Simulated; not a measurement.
# CaSi63C64: results and run times by method

The system is a supercell of composition CaSi63C64 with a charge of +2 per cell. A run at the HSE06 level (128 atoms, 1×1×1 shifted k mesh) needed 96 s, on one NVIDIA H100 GPU and 4 threads of an AMD EPYC 7R13 (Zen 3), building on an earlier run. Every run below took under five minutes.

Cell: 128 atoms, edges of 12.388 Å, angles of 60°, 10.50 Å³ per atom. Single points with forces, computed with an electronic-structure code. Settings: spin-polarised; total moment held. Each run used one NVIDIA H100 GPU and 4 threads of an AMD EPYC 7R13 (Zen 3).
- PBE (plane waves to 420 eV with PAW (an earlier set); 1×1×1 shifted mesh; started from an earlier run): 9.1 s; gap 0.21 eV, largest force 0.009 eV/Å, net moment 2.00 μB
- r²SCAN (plane waves to 500 eV with PAW (an earlier set); 2×2×2 shifted mesh): 33 s; gap 0.26 eV, largest force 0.498 eV/Å, net moment 2.00 μB
- HSE06 (plane waves to 420 eV with PAW (an earlier set); 1×1×1 shifted mesh; started from an earlier run; also populations, field gradients and analysis of states): 96 s; largest force 0.535 eV/Å

No ratio to PBE is drawn for r²SCAN or HSE06, since the runs differ in settings. At one k point in this cell, the results of HSE06 may be off.

Each time is the wall time of a single run on a host shared with other jobs, which makes it rough. Other jobs may have used the GPU too. The program was a development build of December 2026, and later builds may differ in speed. With spin, its times can include a search for a lower state. Gaps lie between the cell's highest filled and lowest empty level on the k mesh. Results belong to these settings; their convergence is not shown here.
